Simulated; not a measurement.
# Timings for C2HMgP: PBE0 and CCSD(T)

C2HMgP (SMILES [CH+]1[C]2=[P][Mg-]12) has 5 atoms, and is taken here as neutral and with spin multiplicity 3, which need not be its ground state. A run at the CCSD(T)/def2-TZVPP level (150 basis functions) needed 76 s, on 1 thread of an Arm Neoverse V1. Every run below took under five minutes.

Neighbour distances include: Mg–P 2.77 Å, C–P 1.67 Å, Mg–C 2.25 to 2.28 Å, C–C 1.29 Å. Single points, computed with an electronic-structure code. Settings: unrestricted. Each one ran with 1 thread of an Arm Neoverse V1.
- PBE0 (def2-TZVPD, 161 functions; also forces): 13 s; energy −617.85508 hartree, dipole 1.99 D
- CCSD(T) (def2-TZVPP, 150 functions; 8 frozen orbitals): 76 s; energy −617.29085 hartree, correlation energy −0.66542 hartree

No ratio is drawn from the two times, since the runs differ in settings.

The CCSD(T)/def2-TZVPP run was launched with `dft run input.yaml --threads 1 --pin off --max-ram 2610MiB --events-out events.jsonl --progress --plain --runs-dir runs`.

Each time is the wall time of a single run on a shared host, where other jobs can slow it. The program was a development build of December 2026, and later builds may differ in speed. Unless noted, its times include a search for a lower state from other starts. The results hold for the settings shown, and need not be converged.
